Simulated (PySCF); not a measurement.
How long does PBE0 take for C5H10OSi?

C5H10OSi (SMILES C=CC1CCO[SiH2]1) has 17 atoms, and is taken here as neutral and with spin multiplicity 1. An NMR calculation at the PBE0/pcSseg-1 level (176 basis functions) took 17 s in PySCF, on 1 thread of an Arm Neoverse V2. Every run below took under a minute.

Neighbour distances include: Si–O 1.68 Å, Si–C 1.90 Å, C–O 1.42 Å, C–C 1.34 to 1.54 Å. NMR calculations, computed with PySCF 2.14.0 (with in-house routines). Settings: pcSseg-1 (176 functions); density fitting. Each run used 1 thread of an Arm Neoverse V2.

Method     Mean C shielding (ppm)  Mean H shielding (ppm)  HOMO–LUMO gap (eV)  Wall time  Notes
CAM-B3LYP  99.3                    27.44                   9.78                22 s
PBE0       102.2                   27.18                   7.32                17 s       continuum solvent, water

No cost ratio is given, since the runs differ in settings.

Each time is the wall time of a single run on a host shared with other jobs, which makes it rough. The results hold for the settings shown, and need not be converged.
